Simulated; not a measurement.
# Timings for CaZrS3O12: PBE and r²SCAN

The system is a periodic cell of composition CaZrS3O12. A run at the r²SCAN level (34 atoms, 3×3×3 k mesh) finished in 1.8 min, on 1 thread of an Intel Xeon 6975P-C (Granite Rapids). Every run below took under five minutes.

Cell: 34 atoms, space group R3c, edges of 9.404 Å, angles of 58°, 16.52 Å³ per atom. Single points with forces, stress, populations and field gradients, run with an electronic-structure code. Settings: a 3×3×3 k mesh; no spin polarisation. Each run used 1 thread of an Intel Xeon 6975P-C (Granite Rapids).

| Method | Basis | Gap (eV) | Pressure (GPa) | Largest force (eV/Å) | Wall time |
| --- | --- | --- | --- | --- | --- |
| PBE | PAW, 420 eV | 3.85 | 0.7 | 0.476 | 51 s |
| r²SCAN | PAW, 500 eV | 4.31 | −3.1 | 0.707 | 1.8 min |

No ratio is drawn from the two times, since the runs differ in settings.

The r²SCAN run was launched with `dft run input.yaml --threads 1 --pin off --max-ram 2560MiB --backend cpu --events-out ev --progress --plain --runs-dir out`.

Each time is the wall time of a single run on a shared host, where other jobs can slow it. The program was a development build of December 2026, and later builds may differ in speed. Gaps are read on the k mesh, which can miss the band edges. The results hold for the settings shown, and need not be converged.
